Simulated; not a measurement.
# C2H4AlSi: results and run times by method

C2H4AlSi (SMILES C=C=[Si][AlH2]) has 8 atoms, and is taken here as neutral and with spin multiplicity 2. A run at the r²SCAN-D4/def2-SVP level (84 basis functions) needed 3.9 s, on 2 threads of an Intel Xeon at 2.5 GHz (Skylake/Cascade Lake). Every run below took under ten seconds.

Neighbour distances include: Al–Si 2.38 Å, Si–C 1.75 Å, C–C 1.31 Å, Al–H 1.57 to 1.58 Å. Single points, computed with an electronic-structure code. Settings: unrestricted. Hardware for each run: 2 threads of an Intel Xeon at 2.5 GHz (Skylake/Cascade Lake).
- r²SCAN-D4 (def2-SVP, 84 functions; no search from other starts): 3.9 s; energy −610.06913 hartree
- HF (STO-3G, 32 functions): 1.9 s; energy −601.59435 hartree

No cost ratio is given, since the runs differ in settings. ⟨S²⟩ of the unrestricted determinant reaches 1.82, against 0.75 for a pure spin state.

The r²SCAN-D4/def2-SVP run was launched with `dft run input.yaml --threads 2 --pin off --max-ram 4350MiB --events-out events.jsonl --progress --plain --runs-dir runs`.

Each time is the wall time of a single run on a host shared with other jobs, which makes it rough. The times of the program are those of a development build of December 2026. Unless noted, its times include a search for a lower state from other starts. The results hold for the settings shown, and need not be converged.
